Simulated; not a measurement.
# How long does MP2 take for C2H2Cl4CoS2?

C2H2Cl4CoS2 has 11 atoms, and is taken here with a charge of −3 and with spin multiplicity 3, which need not be its ground state. A run at the MP2/def2-SVPD level (252 basis functions) took 19 s, on 4 threads of an Intel Xeon 6975P-C (Granite Rapids), building on an earlier run. Every run below took under five minutes.

Neighbour distances include: Co–Cl 2.37 to 2.40 Å, Co–S 2.46 to 2.74 Å, C–S 1.68 to 1.69 Å, C–C 1.39 Å. No bond of normal length joins C2H2Cl3CoS2 and Cl, which come within 17.96 Å. Single points, computed with an electronic-structure code. Settings: unrestricted; no search from other starts; started from an earlier run. Each run used 4 threads of an Intel Xeon 6975P-C (Granite Rapids).
- BLYP-D4 (def2-TZVPD, 416 functions): 14 s; energy −4097.81089 hartree
- PBE-D4 (def2-TZVPD, 416 functions): 12 s; energy −4096.33018 hartree
- r²SCAN-D4 (def2-TZVPD, 416 functions): 52 s; energy −4097.51609 hartree
- HF (def2-TZVPD, 416 functions): 62 s; energy −4091.67878 hartree
- PBE0-D4 (def2-TZVPD, 416 functions): 61 s; energy −4096.54172 hartree
- MP2 (def2-SVPD, 252 functions; 37 frozen orbitals): 19 s; energy −4092.03153 hartree, correlation energy −1.46212 hartree

No ratio to PBE-D4/def2-TZVPD is drawn for r²SCAN-D4/def2-TZVPD, PBE0-D4/def2-TZVPD or MP2/def2-SVPD, because of different settings or a start from an earlier run. The highest filled level lies above zero in at least one run, where the extra charge is then held only by the finite basis. ⟨S²⟩ of the unrestricted determinant reaches 3.14, against 2.00 for a pure spin state.

The MP2/def2-SVPD run was launched with `dft run in.yaml --threads 4 --pin off --events-out ev --progress --plain --max-ram 8704MiB`.

Each time is the wall time of a single run on a host shared with other jobs, which makes it rough. The times of the program are those of a development build of December 2026. Results belong to these settings; their convergence is not shown here.
